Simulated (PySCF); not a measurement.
# The cost of calculations on C2H4OS

C2H4OS has 8 atoms, and is taken here with a charge of −1 and with spin multiplicity 2. A run at the PBE0-D3(BJ)/cc-pVTZ level (180 basis functions) finished in 11 s in PySCF, on 1 thread of an Arm Neoverse V1.

Neighbour distances include: C–S 1.80 Å, C–O 1.20 Å, C–C 1.51 Å, S–H 1.35 Å. Single points, run with PySCF 2.14.0 (with in-house routines). Settings: unrestricted; density fitting. Each one ran with 1 thread of an Arm Neoverse V1.

| Method | Basis | Energy (hartree) | Wall time |
| --- | --- | --- | --- |
| M06-2X | ma-def2-TZVP (170 functions) | −552.00047 | 26 s |
| PBE0-D3(BJ) | cc-pVTZ (180 functions) | −551.74785 | 11 s |

No cost ratio is given, since the runs differ in settings. The highest filled level lies above zero in at least one run, where the extra charge is then held only by the finite basis.

Times are wall-clock times, each measured once on a shared host, where other jobs can slow it. Results belong to these settings; their convergence is not shown here.
